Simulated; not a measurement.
# LiBiSe2 at 4 levels of theory: results, times and hardware

The system is a crystal of composition LiBiSe2. A run at the HSE06 level (8 atoms, 4×4×4 k mesh) needed 2.2 min, on one NVIDIA H100 GPU and 2 threads of an AMD EPYC 7R13 (Zen 3). Every run below took under five minutes.

Cell: 8 atoms, space group I4_1/amd, edges of 7.130 Å, angles of 132°, 132° and 70.2°, 24.50 Å³ per atom. Single points with forces, stress and bands on a path, run with an electronic-structure code. Settings: no spin polarisation.

| Method | Basis | k mesh | Gap (eV) | Pressure (GPa) | Largest force (eV/Å) | Wall time | Hardware | Notes |
| --- | --- | --- | --- | --- | --- | --- | --- | --- |
| PBE | PAW, 420 eV | 6×6×6 | 0.93 | 0.9 | 0.082 | 16 s | 2 threads, AMD EPYC 7R13 (Zen 3) | also fields on a grid |
| r²SCAN | PAW, 500 eV | 6×6×6 | 1.14 | 0.0 | 0.001 | 19 s | 2 threads, AMD EPYC 7R13 (Zen 3) |  |
| HSE06 | PAW, 420 eV | 4×4×4 | 1.30 | −0.6 | 0.113 | 2.2 min | 1 × NVIDIA H100 + 2 threads, AMD EPYC 7R13 (Zen 3) | also fields on a grid |
| PBE0 | PAW, 420 eV | 4×4×4 | 1.86 | −0.6 | 0.112 | 2.0 min | 1 × NVIDIA H100 + 2 threads, AMD EPYC 7R13 (Zen 3) |  |

No ratio to PBE is drawn for r²SCAN, HSE06 or PBE0, since the runs differ in hardware or settings.

Starting cell: 8 atoms, space group I4_1/amd, edges of 7.158 Å, angles of 131.9°, 131.9° and 70.3°, 24.87 Å³ per atom. Relaxation of cell and atoms, computed with an electronic-structure code. Settings: plane waves to 500 eV with PAW; a 6×6×6 k mesh; no spin polarisation. r²SCAN took 69 s on 2 threads of an AMD EPYC 7R13 (Zen 3). Result: relaxed volume 24.50 Å³/atom, gap 1.14 eV.

The r²SCAN (relaxation) run was launched with `dft run input.yaml --threads 2 --pin off --max-ram 29491MiB --backend cpu --events-out ev --progress --plain --runs-dir out`.

Times are wall-clock times, each measured once on a shared host, where other jobs can slow it. Other jobs may have used the GPU too. The times of the program are those of a development build of December 2026. Gaps are read on the k mesh, which can miss the band edges. Results belong to these settings; their convergence is not shown here.
